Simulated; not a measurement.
# TiF5 at 2 levels of theory: results, times and hardware

TiF5 (SMILES [F][Ti-]([F])([F])([F])[F]) has 6 atoms, and is taken here with a charge of −1 and with spin multiplicity 3, which need not be its ground state. A run at the B3LYP/6-31G* level (111 basis functions) needed 5.4 min, on 1 thread of an Arm Neoverse V1. Every run below took under ten minutes.

Neighbour distances: Ti–F 1.80 to 1.84 Å. Single points, computed with an electronic-structure code. Settings: unrestricted. Hardware for each run: 1 thread of an Arm Neoverse V1.

| Method | Basis | Energy (hartree) | Wall time |
| --- | --- | --- | --- |
| HF | STO-3G (43 functions) | −1330.03228 | 27 s |
| B3LYP | 6-31G* (111 functions) | −1348.81408 | 5.4 min |

No cost ratio is given, since the runs differ in settings. The highest filled level lies above zero in at least one run, where the extra charge is then held only by the finite basis.

The B3LYP/6-31G* run was launched with `dft run in.yaml --threads 1 --pin off --max-ram 2610MiB --events-out events.jsonl --progress --plain --runs-dir runs`.

Times are wall-clock times, each measured once on a host shared with other jobs, which makes it rough. The times of the program are those of a development build of December 2026. Unless noted, its times include a search for a lower state from other starts. The results hold for the settings shown, and need not be converged.
